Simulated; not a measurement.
The cost of calculations on CH7AlOSSi

CH7AlOSSi has 12 atoms, and is taken here as neutral and with spin multiplicity 1. A run at the CCSD(T)/def2-TZVPP level (286 basis functions) needed 4.1 min, on 4 threads of an Arm Neoverse V1. Every run below took under five minutes.

Neighbour distances include: Si–S 2.16 Å, Al–S 2.50 Å, C–S 1.91 Å, Al–O 1.77 Å. Single points, computed with an electronic-structure code. Hardware for each run: 4 threads of an Arm Neoverse V1.

Method     Basis                       Energy (hartree)  Correlation energy (hartree)  HOMO–LUMO gap (eV)  Dipole (D)  Wall time  Notes
PBE-D4     def2-TZVPP (286 functions)  −1047.19068       –                             4.47                2.77        3.8 s      also forces
r²SCAN-D4  def2-TZVPP (286 functions)  −1047.64290       –                             5.04                2.86        7.5 s      also forces
PBE0-D4    def2-TZVPP (286 functions)  −1047.28288       –                             6.76                –           4.9 s
ωB97M-V    def2-TZVPP (286 functions)  −1047.66856       –                             10.81               2.98        18 s       also forces
ωB97X-V    def2-TZVPP (286 functions)  −1047.60104       –                             11.23               –           12 s
B2PLYP     def2-TZVPP (286 functions)  −1047.32594       –                             –                   –           9.0 s      17 frozen orbitals
MP2        def2-QZVPP (534 functions)  −1046.21063       −0.86098                      –                   –           34 s       17 frozen orbitals
CCSD(T)    def2-TZVPP (286 functions)  −1046.20750       −0.89106                      –                   –           4.1 min    17 frozen orbitals

With matching settings and hardware, r²SCAN-D4/def2-TZVPP took about 2.0 times as long as PBE-D4/def2-TZVPP, and ωB97M-V/def2-TZVPP about 4.8 times. No ratio to PBE-D4/def2-TZVPP is drawn for the other higher levels, since the runs differ in settings.

The CCSD(T)/def2-TZVPP run was launched with:
    dft run in.yaml --threads 4 --pin off --events-out ev --progress --plain --max-ram 10444MiB

Each time is the wall time of a single run on a host shared with other jobs, which makes it rough. The times of the program are those of a development build of December 2026. Unless noted, its times include a search for a lower state from other starts. The results hold for the settings shown, and need not be converged.
